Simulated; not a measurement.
# CuSiHBrCl at 2 levels of theory: results, times and hardware

CuSiHBrCl has 5 atoms, and is taken here as neutral and with spin multiplicity 1. A run at the r²SCAN-D4/def2-SVP level (104 basis functions) needed 1.6 s, on 1 thread of an AMD EPYC 9R45 (Zen 5).

Neighbour distances: Si–Br 2.25 Å, Cu–Cl 2.15 Å, Si–Cl 2.12 Å, Cu–H 1.44 Å. Single points, computed with an electronic-structure code. Each one ran with 1 thread of an AMD EPYC 9R45 (Zen 5).

| Method | Basis | Energy (hartree) | HOMO–LUMO gap (eV) | Wall time | Notes |
| --- | --- | --- | --- | --- | --- |
| r²SCAN-D4 | def2-SVP (104 functions) | −4964.14924 | 1.36 | 1.6 s | no search from other starts |
| HF | STO-3G (55 functions) | −4905.71167 | – | 2.5 s |  |

No ratio is drawn from the two times, since the runs differ in settings.

The r²SCAN-D4/def2-SVP run was launched with `dft run input.yaml --threads 1 --pin off --max-ram 2610MiB --events-out events.jsonl --progress --plain --runs-dir runs`.

Each time is the wall time of a single run on a host shared with other jobs, which makes it rough. The times of the program are those of a development build of December 2026. Unless noted, its times include a search for a lower state from other starts. The results hold for the settings shown, and need not be converged.
